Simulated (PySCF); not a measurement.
# C8H10 at 2 levels of theory: results, times and hardware

C8H10 (SMILES CC12C=CC3C1C32C) has 18 atoms, and is taken here as neutral and with spin multiplicity 1. An NMR calculation at the PBE0/pcSseg-1 level (186 basis functions) finished in 26 s in PySCF, on 1 thread of an Arm Neoverse V1. Every run below took under a minute.

Neighbour distances: C–C 1.33 to 1.53 Å, C–H 1.07 to 1.09 Å. NMR calculations with field gradients, computed with PySCF 2.14.0 (with in-house routines). Settings: density fitting. Hardware for each run: 1 thread of an Arm Neoverse V1.

| Method | Basis | Mean C shielding (ppm) | Mean H shielding (ppm) | HOMO–LUMO gap (eV) | Wall time |
| --- | --- | --- | --- | --- | --- |
| PBE0 | pcSseg-1 (186 functions) | 120.4 | 29.07 | 6.49 | 26 s |
| X3LYP | 6-31G* (132 functions) | 131.3 | 29.97 | 6.36 | 17 s |

No ratio is drawn from the two times, since the runs differ in settings.

Each time is the wall time of a single run on a host shared with other jobs, which makes it rough. The results hold for the settings shown, and need not be converged.
